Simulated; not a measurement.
# The cost of calculations on Co3O3

Co3O3 has 6 atoms, and is taken here as neutral and with spin multiplicity 2. A run at the PBE0-D4/def2-TZVP level (228 basis functions) needed 2.3 min, on 4 threads of an Arm Neoverse V1, building on an earlier run. Every run below took under five minutes.

Neighbour distances: Co–Co 2.21 to 2.42 Å, Co–O 1.75 to 2.10 Å, O–O 1.48 Å. Single points, run with an electronic-structure code. Settings: def2-TZVP (228 functions); unrestricted; no search from other starts; started from an earlier run. Each run used 4 threads of an Arm Neoverse V1.

| Method | Energy (hartree) | Dipole (D) | Wall time | Notes |
| --- | --- | --- | --- | --- |
| PBE-D4 | −4373.17157 | 2.47 | 17 s | also forces |
| r²SCAN-D4 | −4373.91820 | – | 68 s |  |
| BHLYP-D4 | −4373.73076 | – | 1.9 min |  |
| PBE0-D4 | −4373.08353 | – | 2.3 min |  |

No ratio to PBE-D4 is drawn for r²SCAN-D4, BHLYP-D4 or PBE0-D4, since the runs differ in settings. ⟨S²⟩ of the unrestricted determinant reaches 4.41, against 0.75 for a pure spin state.

The PBE0-D4 run was launched with `dft run in.yaml --threads 4 --pin off --events-out ev --progress --plain --max-ram 4787MiB`.

Times are wall-clock times, each measured once on a shared host, where other jobs can slow it. The program was a development build of December 2026, and later builds may differ in speed. The results hold for the settings shown, and need not be converged.
